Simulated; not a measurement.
# Timings for C4H5BrN2Si: r²SCAN, CCSD(T) and more

C4H5BrN2Si (SMILES [SiH3]c1ncncc1Br) has 13 atoms, and is taken here as neutral and with spin multiplicity 1. A run at the CCSD(T)/def2-SVP level (159 basis functions) needed 3.0 min, on 2 threads of an Intel Xeon at 2.5 GHz (Skylake/Cascade Lake). Every run below took under five minutes.

Neighbour distances include: C–Br 1.89 Å, Si–C 1.91 Å, C–N 1.33 to 1.35 Å, C–C 1.40 to 1.41 Å. Single points, run with an electronic-structure code. Each one ran with 2 threads of an Intel Xeon at 2.5 GHz (Skylake/Cascade Lake).

| Method | Basis | Energy (hartree) | Correlation energy (hartree) | Wall time | Notes |
| --- | --- | --- | --- | --- | --- |
| MP2 | def2-TZVPP (346 functions) | −3126.12697 | −1.41276 | 69 s | 20 frozen orbitals |
| CCSD(T) | def2-SVP (159 functions) | −3125.24954 | −1.24889 | 3.0 min | 20 frozen orbitals |

No cost ratio is given, since the runs differ in settings.

Another geometry was used too. Neighbour distances include: C–Br 1.89 Å, Si–C 1.90 Å, C–N 1.32 to 1.33 Å, C–C 1.39 Å. Single point, run with an electronic-structure code. Settings: def2-SVP (159 functions); no search from other starts. r²SCAN-D4 took 10 s on 2 threads of an Intel Xeon at 2.5 GHz (Skylake/Cascade Lake). Result: energy −3127.78499 hartree, HOMO–LUMO gap 3.61 eV.

The CCSD(T)/def2-SVP run was launched with `dft run input.yaml --threads 2 --pin off --max-ram 5220MiB --events-out events.jsonl --progress --plain --runs-dir runs`.

Each time is the wall time of a single run on a shared host, where other jobs can slow it. The times of the program are those of a development build of December 2026. Unless noted, its times include a search for a lower state from other starts. The results hold for the settings shown, and need not be converged.
